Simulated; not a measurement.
# What r²SCAN and CCSD(T) cost for C4H6O3S2

C4H6O3S2 (SMILES CSC(=S)OCC(=O)O) has 15 atoms, and is taken here as neutral and with spin multiplicity 1. A run at the CCSD(T)/def2-SVP level (164 basis functions) took 67 s, on 4 threads of an Arm Neoverse V2. Every run below took under five minutes.

Neighbour distances include: C–S 1.64 to 1.81 Å, C–O 1.20 to 1.42 Å, C–C 1.53 Å, O–H 0.97 Å. Single points, run with an electronic-structure code. Each run used 4 threads of an Arm Neoverse V2.
- MP2 (def2-TZVPP, 385 functions; 17 frozen orbitals): 14 s; energy −1176.48100 hartree, correlation energy −1.70041 hartree
- CCSD(T) (def2-SVP, 164 functions; 17 frozen orbitals): 67 s; energy −1175.50440 hartree, correlation energy −1.45189 hartree

No cost ratio is given, since the runs differ in settings.

Another geometry was used too. Neighbour distances include: C–S 1.63 to 1.81 Å, C–O 1.20 to 1.41 Å, C–C 1.53 Å, O–H 0.97 Å. Single point, computed with an electronic-structure code. Settings: def2-SVP (164 functions); no search from other starts. r²SCAN-D4 took 2.6 s on 4 threads of an Arm Neoverse V2. Result: energy −1177.30913 hartree.

The CCSD(T)/def2-SVP run was launched with `dft run input.yaml --threads 4 --pin off --max-ram 7830MiB --events-out events.jsonl --progress --plain --runs-dir runs`.

Times are wall-clock times, each measured once on a shared host, where other jobs can slow it. The program was a development build of December 2026, and later builds may differ in speed. Unless noted, its times include a search for a lower state from other starts. Results belong to these settings; their convergence is not shown here.
